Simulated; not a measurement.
# What B97M-V and PBE0-DH cost for C2H4OSeSi

C2H4OSeSi has 9 atoms, and is taken here with a charge of −1 and with spin multiplicity 2. A run at the PBE0-DH/cc-pVTZ level (223 basis functions) finished in 28 s, on 4 threads of an Arm Neoverse V1. Every run below took under a minute.

Neighbour distances include: C–Se 1.75 Å, Si–C 1.94 Å, C–O 1.21 Å, C–C 1.49 Å. Single points, computed with an electronic-structure code. Hardware for each run: 4 threads of an Arm Neoverse V1.

| Method | Basis | Energy (hartree) | Wall time | Notes |
| --- | --- | --- | --- | --- |
| B97M-V | def2-mTZVPP (145 functions) | −2844.40976 | 13 s | restricted open-shell |
| PBE0-DH | cc-pVTZ (223 functions) | −2844.30986 | 28 s | 17 frozen orbitals; unrestricted; also forces |

No ratio is drawn from the two times, since the runs differ in settings.

The PBE0-DH/cc-pVTZ run was launched with `dft run in.yaml --threads 4 --pin off --events-out ev --progress --plain --max-ram 10444MiB`.

Each time is the wall time of a single run on a host shared with other jobs, which makes it rough. The program was a development build of December 2026, and later builds may differ in speed. Unless noted, its times include a search for a lower state from other starts. Results belong to these settings; their convergence is not shown here.
